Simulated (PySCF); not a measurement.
How long does PBE0 take for C6H8SSi?

C6H8SSi (SMILES [SiH3]Sc1ccccc1) has 16 atoms, and is taken here as neutral and with spin multiplicity 1. An NMR calculation at the PBE0/pcSseg-1 level (190 basis functions) needed 85 s in PySCF, on 1 thread of an Intel Xeon at 2.5 GHz. Every run below took under five minutes.

Neighbour distances include: Si–S 2.14 Å, C–S 1.79 Å, C–C 1.38 to 1.39 Å, Si–H 1.45 to 1.46 Å. NMR calculation with fields on a grid, computed with PySCF 2.14.0 (with in-house routines). Settings: pcSseg-1 (190 functions); density fitting. PBE0 took 85 s on 1 thread of an Intel Xeon at 2.5 GHz. Result: mean C shielding 49.2 ppm, mean H shielding 25.16 ppm, HOMO–LUMO gap 6.30 eV.

Another geometry was used too. Neighbour distances include: Si–S 2.15 Å, C–S 1.79 Å, C–C 1.39 to 1.40 Å, Si–H 1.49 Å. TDDFT calculation with polarisability, run with PySCF 2.14.0 (with in-house routines). Settings: def2-SVPD (235 functions); density fitting; continuum solvent, tetrahydrofuran. ωB97X-D (6 singlets) took 2.5 min on 1 thread of an Intel Xeon at 2.5 GHz. Result: lowest singlet excitation 5.36 eV, HOMO–LUMO gap 9.90 eV.

Times are wall-clock times, each measured once on a host shared with other jobs, which makes it rough. Results belong to these settings; their convergence is not shown here.
